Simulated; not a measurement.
# SmTe at 2 levels of theory: results, times and hardware

The system is a crystal of composition SmTe. A run at the r²SCAN level (2 atoms, 10×10×10 k mesh) took 2.7 min, on 2 threads of an Arm Neoverse N1. Every run below took under five minutes.

Starting cell: 2 atoms, space group Fm-3m, edges of 4.660 Å, angles of 60°, 35.77 Å³ per atom. Relaxation of cell and atoms, computed with an electronic-structure code. Settings: plane waves to 690 eV with PAW (another set); a 4×4×4 k mesh; no spin polarisation. PBE took 3.2 s on 1 thread of an Intel Xeon Platinum 8488C (Sapphire Rapids). Result: relaxed volume 30.79 Å³/atom, no gap.

Another cell: 2 atoms, space group Fm-3m, edges of 4.620 Å, angles of 60°, 34.86 Å³ per atom. Single point with forces and stress, computed with an electronic-structure code. Settings: plane waves to 500 eV with PAW; a 10×10×10 k mesh; no spin polarisation. r²SCAN took 2.7 min on 2 threads of an Arm Neoverse N1. Result: no gap, pressure −1.9 GPa.

The r²SCAN run was launched with `dft run input.yaml --threads 2 --pin off --max-ram 2662MiB --backend cpu --events-out ev --progress --plain --runs-dir out`.

Each time is the wall time of a single run on a shared host, where other jobs can slow it. The program was a development build of December 2026, and later builds may differ in speed. The results hold for the settings shown, and need not be converged.
